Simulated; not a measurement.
# C4H3F3S at 3 levels of theory: results, times and hardware

C4H3F3S (SMILES FC(F)(F)C#CCS) has 11 atoms, and is taken here as neutral and with spin multiplicity 1. A run at the CCSD(T)/def2-SVP level (131 basis functions) needed 14 s, on 2 threads of an Intel Xeon 6975P-C (Granite Rapids). Every run below took under a minute.

Neighbour distances include: C–S 1.85 Å, C–F 1.34 Å, C–C 1.21 to 1.47 Å, S–H 1.35 Å. Single points, computed with an electronic-structure code. Hardware for each run: 2 threads of an Intel Xeon 6975P-C (Granite Rapids).

| Method | Basis | Energy (hartree) | Correlation energy (hartree) | Wall time | Notes |
| --- | --- | --- | --- | --- | --- |
| MP2 | def2-TZVPP (301 functions) | −850.74218 | −1.53817 | 8.4 s | 12 frozen orbitals |
| CCSD(T) | def2-SVP (131 functions) | −849.79038 | −1.27164 | 14 s | 12 frozen orbitals |

No ratio is drawn from the two times, since the runs differ in settings.

Another geometry was used too. Neighbour distances include: C–S 1.84 Å, C–F 1.34 Å, C–C 1.20 to 1.45 Å, S–H 1.33 Å. Single point, computed with an electronic-structure code. Settings: def2-SVP (131 functions); no search from other starts. r²SCAN-D4 took 1.5 s on 2 threads of an Intel Xeon 6975P-C (Granite Rapids). Result: energy −851.17084 hartree, HOMO–LUMO gap 4.92 eV.

The CCSD(T)/def2-SVP run was launched with `dft run input.yaml --threads 2 --pin off --max-ram 5220MiB --events-out events.jsonl --progress --plain --runs-dir runs`.

Times are wall-clock times, each measured once on a host shared with other jobs, which makes it rough. The times of the program are those of a development build of December 2026. Unless noted, its times include a search for a lower state from other starts. The results hold for the settings shown, and need not be converged.
